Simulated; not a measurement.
# Timings for C2H7BMg: HF and r²SCAN

C2H7BMg (SMILES C[B](C)[MgH]) has 11 atoms, and is taken here as neutral and with spin multiplicity 1. A run at the r²SCAN-D4/def2-SVP level (95 basis functions) finished in 1.8 s, on 2 threads of an Arm Neoverse V1. Every run below took under ten seconds.

Neighbour distances: Mg–B 2.11 Å, B–C 1.58 to 1.59 Å, Mg–H 1.74 Å, C–H 1.09 Å. Single points, run with an electronic-structure code. Each run used 2 threads of an Arm Neoverse V1.

| Method | Basis | Energy (hartree) | Wall time | Notes |
| --- | --- | --- | --- | --- |
| r²SCAN-D4 | def2-SVP (95 functions) | −305.04721 | 1.8 s | no search from other starts |
| HF | STO-3G (31 functions) | −300.32521 | 0.12 s |  |

No cost ratio is given, since the runs differ in settings.

The r²SCAN-D4/def2-SVP run was launched with `dft run input.yaml --threads 2 --pin off --max-ram 4350MiB --events-out events.jsonl --progress --plain --runs-dir runs`.

Times are wall-clock times, each measured once on a host shared with other jobs, which makes it rough. The times of the program are those of a development build of December 2026. Unless noted, its times include a search for a lower state from other starts. The results hold for the settings shown, and need not be converged.
